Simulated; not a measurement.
# How long does HSE06 take for LiSi47C48?

The system is a supercell of composition LiSi47C48 with a charge of −2 per cell. A run at the HSE06 level (96 atoms, 1×1×1 shifted k mesh) finished in 8.6 min, on 8 threads of an Arm Neoverse V2, building on an earlier run. Every run below took under ten minutes.

Cell: 96 atoms, edges of 10.718, 10.718 and 10.129 Å, angles of 90°, 90° and 120°, 10.50 Å³ per atom. Single points with forces, run with an electronic-structure code. Settings: spin-polarised; total moment held. Hardware for each run: 8 threads of an Arm Neoverse V2.
- PBE (plane waves to 420 eV with PAW (an earlier set); 2×2×2 shifted mesh; started from an earlier run; also populations, field gradients and analysis of states): 99 s; gap 0.11 eV, largest force 0.103 eV/Å, net moment 1.00 μB
- r²SCAN (plane waves to 500 eV with PAW (an earlier set); 1×1×1 shifted mesh): 50 s; gap 0.40 eV, largest force 0.241 eV/Å, net moment 1.00 μB
- HSE06 (plane waves to 420 eV with PAW (an earlier set); 1×1×1 shifted mesh; started from an earlier run; also populations, field gradients and analysis of states): 8.6 min; largest force 0.484 eV/Å

No ratio to PBE is drawn for r²SCAN or HSE06, since the runs differ in settings. At one k point in this cell, the results of HSE06 may be off.

The HSE06 run was launched with `dft run input.yaml --threads 8 --pin off --max-ram 18841MiB --backend cpu --events-out ev --progress --plain --runs-dir out`.

Times are wall-clock times, each measured once on a host shared with other jobs, which makes it rough. The program was a development build of December 2026, and later builds may differ in speed. With spin, its times can include a search for a lower state. Gaps lie between the cell's highest filled and lowest empty level on the k mesh. Results belong to these settings; their convergence is not shown here.
